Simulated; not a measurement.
# The cost of calculations on Pt3H3

Pt3H3 has 6 atoms, and is taken here with a charge of −1 and with spin multiplicity 3, which need not be its ground state. A run at the PBE0-D4/def2-TZVPD level (156 basis functions) needed 9.0 s, on 4 threads of an Intel Xeon Platinum 8259CL (Cascade Lake). Every run below took under ten seconds.

Neighbour distances: Pt–Pt 2.44 to 2.63 Å, Pt–H 1.53 to 1.56 Å. Single points, run with an electronic-structure code. Settings: def2-TZVPD (156 functions); unrestricted; no search from other starts; core potential. Each run used 4 threads of an Intel Xeon Platinum 8259CL (Cascade Lake).

| Method | Energy (hartree) | Wall time | Notes |
| --- | --- | --- | --- |
| PBE-D4 | −360.08715 | 4.6 s | started from an earlier run |
| r²SCAN-D4 | −360.10089 | 7.5 s | started from an earlier run |
| PBE0-D4 | −359.89404 | 9.0 s |  |

No ratio to PBE-D4 is drawn for r²SCAN-D4 or PBE0-D4, because of different settings or a start from an earlier run.

The PBE0-D4 run was launched with `dft run in.yaml --threads 4 --pin off --events-out ev --progress --plain --max-ram 3916MiB`.

Times are wall-clock times, each measured once on a shared host, where other jobs can slow it. The times of the program are those of a development build of December 2026. The results hold for the settings shown, and need not be converged.
